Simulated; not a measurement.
# Timings for NaGa47O72: PBEsol and HSE06

The system is a supercell of composition NaGa47O72 with a charge of +1 per cell. A run at the HSE06 level (120 atoms, 1×1×1 shifted k mesh) needed 2.6 min, on one NVIDIA GB200 GPU and 8 threads of an Arm Neoverse V2.

Cell: 120 atoms, edges of 12.277, 9.142 and 11.621 Å, angles of 90°, 103.7° and 90°, 10.56 Å³ per atom. Single point with forces, populations and analysis of states, run with an electronic-structure code. Settings: plane waves to 420 eV with PAW; a 1×1×1 shifted k mesh; spin-polarised; symmetry off; total moment held. HSE06 took 2.6 min on one NVIDIA GB200 GPU and 8 threads of an Arm Neoverse V2. Result: no gap, largest force 1.350 eV/Å, net moment 1.00 μB.

At one k point in this cell, the results of HSE06 may be off. The forces show that the atoms are well away from equilibrium.

Starting cell: 120 atoms, edges of 12.277, 9.142 and 11.621 Å, angles of 90°, 103.7° and 90°, 10.56 Å³ per atom. Its atoms' positions may differ from those above. Relaxation of the atoms, computed with an electronic-structure code. Further output: populations. Settings: plane waves to 420 eV with PAW; a 1×1×1 shifted k mesh; spin-polarised; symmetry off. PBEsol took 14 s on one NVIDIA GB200 GPU and 8 threads of an Arm Neoverse V2. Result: no gap, net moment 2.99 μB.

The HSE06 run was launched with `dft run in.yaml --threads 8 --pin off --max-ram 118750MiB --runs-dir r --events-out ev --progress --plain --backend cuda --devices 0, --max-vram 170GiB`.

Times are wall-clock times, each measured once on a host shared with other jobs, which makes it rough. Other jobs may have used the GPU too. The program was a development build of December 2026, and later builds may differ in speed. With spin, its times can include a search for a lower state. The 1×1×1 mesh is coarse, and a denser one would cost more. Results belong to these settings; their convergence is not shown here.
